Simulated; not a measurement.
# Timings for CHPSnTe: r²SCAN, CCSD(T) and more

CHPSnTe (SMILES [CH]12[P]3[Sn-]1[Te+]23) has 5 atoms, and is taken here as neutral and with spin multiplicity 1. A run at the CCSD(T)/def2-SVP level (89 basis functions) finished in 11 s, on 1 thread of an Arm Neoverse V2. Every run below took under a minute.

Neighbour distances include: Sn–Te 2.92 Å, P–Te 2.51 Å, Sn–P 2.63 Å, C–Te 2.21 Å. Single points, run with an electronic-structure code. Settings: core potential. Each one ran with 1 thread of an Arm Neoverse V2.
- PBE0 (def2-TZVPD, 204 functions; also forces): 14 s; energy −862.26946 hartree, HOMO–LUMO gap 4.10 eV, dipole 1.28 D
- MP2 (def2-TZVPP, 187 functions; 14 frozen orbitals): 8.4 s; energy −860.65093 hartree, correlation energy −1.10009 hartree
- CCSD(T) (def2-SVP, 89 functions; 14 frozen orbitals): 11 s; energy −859.88017 hartree, correlation energy −0.51595 hartree

No ratio to PBE0/def2-TZVPD is drawn for MP2/def2-TZVPP or CCSD(T)/def2-SVP, since the runs differ in settings.

Another geometry was used too. Neighbour distances include: Sn–Te 2.77 Å, P–Te 2.48 Å, Sn–P 2.49 Å, C–Te 2.18 Å. Single point, run with an electronic-structure code. Settings: def2-SVP (89 functions); no search from other starts; core potential. r²SCAN-D4 took 2.9 s on 1 thread of an Arm Neoverse V2. Result: energy −862.34747 hartree.

The CCSD(T)/def2-SVP run was launched with `dft run input.yaml --threads 1 --pin off --max-ram 2610MiB --events-out events.jsonl --progress --plain --runs-dir runs`.

Each time is the wall time of a single run on a shared host, where other jobs can slow it. The times of the program are those of a development build of December 2026. Unless noted, its times include a search for a lower state from other starts. The results hold for the settings shown, and need not be converged.
